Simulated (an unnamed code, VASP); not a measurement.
In5GaAs6 at 3 levels of theory: results, times and hardware

The system is an interface cell of composition In5GaAs6. A run at the HSE06 level (12 atoms, 4×4×1 k mesh) finished in 13 s in the unnamed code, on one NVIDIA GB300 GPU and 8 threads of an Arm Neoverse V2.

Cell: 12 atoms, edges of 4.304, 4.304 and 17.818 Å, angles of 90°. Single points with forces, populations and analysis of states, run with the unnamed code. Settings: a 4×4×1 k mesh; no spin polarisation. Hardware for each run: one NVIDIA GB300 GPU and 8 threads of an Arm Neoverse V2.

Method  Basis        Gap (eV)  Largest force (eV/Å)  Wall time
r²SCAN  PAW, 500 eV  0.10      0.048                 2.9 s
HSE06   PAW, 420 eV  0.39      0.003                 13 s

No ratio is drawn from the two times, since the runs differ in settings.

The cell is the same as above. Single points with forces and stress, run with VASP 6.6.1. Settings: no spin polarisation. Each one ran with 1 MPI rank on an Intel Xeon.

Method  Basis                         k mesh  Gap (eV)  Largest force (eV/Å)
PBEsol  PAW (As, Ga_d, In_d), 400 eV  6×6×1   0.05      0.011
r²SCAN  PAW (As, Ga_d, In_d), 440 eV  4×4×1   0.09      0.042

Each step of the r²SCAN (VASP) run was launched with:
    mpirun -np 1 vasp_std > vasp.out

Times are wall-clock times, each measured once on a shared host, where other jobs can slow it. Other jobs may have used the GPU too. The unnamed code was a development build of December 2026, and later builds may differ in speed. Gaps lie between the cell's highest filled and lowest empty level on the k mesh. Results belong to these settings; their convergence is not shown here.
